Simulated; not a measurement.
How long does CCSD(T) take for C2H6MoO3?

C2H6MoO3 has 12 atoms, and is taken here as neutral and with spin multiplicity 1. A run at the CCSD(T)/def2-SVP level (131 basis functions) took 87 s, on 2 threads of an Arm Neoverse V1.

Neighbour distances include: Mo–O 1.67 to 2.21 Å, Mo–C 1.92 Å, C–O 1.29 Å, C–C 1.48 Å. Single points, run with an electronic-structure code. Settings: core potential. Each run used 2 threads of an Arm Neoverse V1.

Method   Basis                       Energy (hartree)  Correlation energy (hartree)  Wall time  Notes
MP2      def2-TZVPP (295 functions)  −373.09120        −1.62444                      18 s       5 frozen orbitals
CCSD(T)  def2-SVP (131 functions)    −372.36912        −1.30301                      87 s       5 frozen orbitals

No cost ratio is given, since the runs differ in settings.

Another geometry was used too. Neighbour distances include: Mo–O 1.64 to 2.45 Å, Mo–C 1.93 Å, C–O 1.31 Å, C–C 1.49 Å. Single point, computed with an electronic-structure code. Settings: def2-SVP (131 functions); no search from other starts; core potential. r²SCAN-D4 took 4.5 s on 2 threads of an Arm Neoverse V1. Result: energy −373.33825 hartree, HOMO–LUMO gap 2.59 eV.

The CCSD(T)/def2-SVP run was launched with:
    dft run input.yaml --threads 2 --pin off --max-ram 6090MiB --events-out events.jsonl --progress --plain --runs-dir runs

Times are wall-clock times, each measured once on a host shared with other jobs, which makes it rough. The program was a development build of December 2026, and later builds may differ in speed. Unless noted, its times include a search for a lower state from other starts. Results belong to these settings; their convergence is not shown here.
